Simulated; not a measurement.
# The cost of calculations on C5H6CuNO

C5H6CuNO has 14 atoms, and is taken here as neutral and with spin multiplicity 3, which need not be its ground state. A run at the PBE0-D4/def2-TZVP level (298 basis functions) took 3.5 min, on 4 threads of an AMD EPYC 7R43 (Zen 3).

Neighbour distances include: Cu–O 1.76 Å, Cu–N 1.85 Å, C–N 1.36 Å, C–C 1.39 to 1.40 Å. Single points, run with an electronic-structure code. Settings: def2-TZVP (298 functions); unrestricted; no search from other starts. Each run used 4 threads of an AMD EPYC 7R43 (Zen 3).
- PBE-D4 (started from an earlier run): 45 s; energy −1964.08382 hartree
- r²SCAN-D4 (started from an earlier run): 60 s; energy −1964.51698 hartree
- PBE0-D4: 3.5 min; energy −1964.07859 hartree

No ratio to PBE-D4 is drawn for r²SCAN-D4 or PBE0-D4, because of different settings or a start from an earlier run.

The PBE0-D4 run was launched with `dft run in.yaml --threads 4 --pin off --events-out ev --progress --plain --max-ram 4787MiB`.

Each time is the wall time of a single run on a host shared with other jobs, which makes it rough. The program was a development build of December 2026, and later builds may differ in speed. The results hold for the settings shown, and need not be converged.
